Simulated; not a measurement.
# How long does CCSD(T) take for Mg3O3?

Mg3O3 has 6 atoms, and is taken here with a charge of +1 and with spin multiplicity 2. A run at the CCSD(T)/def2-SVP level (96 basis functions) finished in 31 s, on 4 threads of an AMD EPYC 7B13 (Zen 3), building on an earlier run. Every run below took under a minute.

Neighbour distances: Mg–Mg 2.76 Å, Mg–O 2.00 to 2.46 Å, O–O 1.47 Å. Single points, run with an electronic-structure code. Settings: unrestricted; no search from other starts; started from an earlier run. Each one ran with 4 threads of an AMD EPYC 7B13 (Zen 3).

| Method | Basis | Energy (hartree) | Correlation energy (hartree) | Wall time | Notes |
| --- | --- | --- | --- | --- | --- |
| LDA | def2-TZVP (189 functions) | −821.29604 | – | 2.9 s |  |
| BLYP-D4 | def2-TZVP (189 functions) | −825.72401 | – | 3.9 s |  |
| B97M-V | def2-TZVP (189 functions) | −825.49543 | – | 14 s |  |
| r²SCAN-D4 | def2-TZVP (189 functions) | −825.51675 | – | 13 s |  |
| PBE0-D4 | def2-TZVP (189 functions) | −825.14438 | – | 5.5 s |  |
| MP2 | def2-TZVP (189 functions) | −824.47205 | −1.26643 | 5.5 s | 6 frozen orbitals |
| CCSD(T) | def2-SVP (96 functions) | −823.39638 | −0.68060 | 31 s | 6 frozen orbitals |

No ratio to LDA/def2-TZVP is drawn for the higher levels, because of different settings or a start from an earlier run. ⟨S²⟩ of the unrestricted determinant reaches 1.10, against 0.75 for a pure spin state.

The CCSD(T)/def2-SVP run was launched with `dft run in.yaml --threads 4 --pin off --events-out ev --progress --plain --max-ram 4787MiB`.

Each time is the wall time of a single run on a host shared with other jobs, which makes it rough. The program was a development build of December 2026, and later builds may differ in speed. Results belong to these settings; their convergence is not shown here.
